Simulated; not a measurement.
C4H9O2P: results and run times by method

C4H9O2P (SMILES CP(=O)(O)C1CC1) has 16 atoms, and is taken here as neutral and with spin multiplicity 1. A run at the CCSD(T)/def2-SVP level (147 basis functions) needed 35 s, on 4 threads of an Arm Neoverse V1. Every run below took under a minute.

Neighbour distances include: P–O 1.50 to 1.64 Å, C–P 1.81 Å, C–C 1.50 to 1.52 Å, O–H 0.97 Å. Single points, computed with an electronic-structure code. Hardware for each run: 4 threads of an Arm Neoverse V1.

Method   Basis                       Energy (hartree)  Correlation energy (hartree)  Wall time  Notes
MP2      def2-TZVPP (354 functions)  −648.68142        −1.31421                      9.6 s      11 frozen orbitals
CCSD(T)  def2-SVP (147 functions)    −648.00162        −1.14150                      35 s       11 frozen orbitals

No cost ratio is given, since the runs differ in settings.

Another geometry was used too. Neighbour distances include: P–O 1.47 to 1.62 Å, C–P 1.82 to 1.83 Å, C–C 1.49 to 1.50 Å, O–H 0.96 Å. Single point, computed with an electronic-structure code. Settings: def2-SVP (147 functions); no search from other starts. r²SCAN-D4 took 2.1 s on 4 threads of an Arm Neoverse V1. Result: energy −649.14015 hartree.

The CCSD(T)/def2-SVP run was launched with:
    dft run input.yaml --threads 4 --pin off --max-ram 7830MiB --events-out events.jsonl --progress --plain --runs-dir runs

Times are wall-clock times, each measured once on a shared host, where other jobs can slow it. The times of the program are those of a development build of December 2026. Unless noted, its times include a search for a lower state from other starts. The results hold for the settings shown, and need not be converged.
